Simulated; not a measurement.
How long does CCSD(T) take for CHFSi?

CHFSi has 4 atoms, and is taken here as neutral and with spin multiplicity 3, which need not be its ground state. A run at the CCSD(T)/def2-QZVPP level (214 basis functions) needed 79 s, on 4 threads of an Intel Xeon Platinum 8259CL (Cascade Lake). Every run below took under five minutes.

Neighbour distances: Si–C 1.86 Å, C–F 1.33 Å, C–H 1.09 Å. Single points, computed with an electronic-structure code. Settings: unrestricted.

Method    Basis                       Energy (hartree)  Correlation energy (hartree)  Wall time  Hardware                                              Notes
BLYP      def2-QZVPP (214 functions)  −427.97439        –                             13 s       1 thread, Intel Xeon Platinum 8259CL (Cascade Lake)
PBE       def2-QZVPP (214 functions)  −427.69760        –                             11 s       1 thread, Intel Xeon Platinum 8259CL (Cascade Lake)
B97M-V    def2-QZVPP (214 functions)  −427.87062        –                             25 s       1 thread, Intel Xeon Platinum 8259CL (Cascade Lake)
r²SCAN    def2-QZVPP (214 functions)  −427.89314        –                             12 s       1 thread, Intel Xeon Platinum 8259CL (Cascade Lake)
HF        def2-QZVPP (214 functions)  −426.78705        –                             21 s       1 thread, Intel Xeon Platinum 8259CL (Cascade Lake)
B3LYP     def2-QZVPP (214 functions)  −428.00708        –                             8.0 s      1 thread, Intel Xeon Platinum 8259CL (Cascade Lake)
PBE0      def2-QZVPP (214 functions)  −427.71981        –                             11 s       1 thread, Intel Xeon Platinum 8259CL (Cascade Lake)
ωB97M-V   def2-QZVPP (214 functions)  −427.92295        –                             22 s       1 thread, Intel Xeon Platinum 8259CL (Cascade Lake)
B2PLYP    def2-QZVPP (214 functions)  −427.78491        –                             21 s       1 thread, Intel Xeon Platinum 8259CL (Cascade Lake)   7 frozen orbitals
RPA@PBE   cc-pVDZ (51 functions)      −427.27998        −0.60187                      3.0 s      1 thread, AMD EPYC 7R13 (Zen 3)                       7 frozen orbitals
CCSD(T)   def2-QZVPP (214 functions)  −427.33080        −0.54374                      79 s       4 threads, Intel Xeon Platinum 8259CL (Cascade Lake)  7 frozen orbitals
CCSDT(Q)  cc-pVDZ (51 functions)      −427.11394        −0.40281                      7.0 s      1 × NVIDIA H100 + 2 threads, AMD EPYC 7R13 (Zen 3)    7 frozen orbitals

No ratio to PBE/def2-QZVPP is drawn for the higher levels, because of different hardware or settings or searches for a lower state.

The CCSD(T)/def2-QZVPP run was launched with:
    dft run in.yaml --threads 4 --pin off --events-out ev --progress --plain --max-ram 9574MiB

Times are wall-clock times, each measured once on a host shared with other jobs, which makes it rough. Other jobs may have used the GPU too. The program was a development build of December 2026, and later builds may differ in speed. Unless noted, its times include a search for a lower state from other starts. The results hold for the settings shown, and need not be converged.
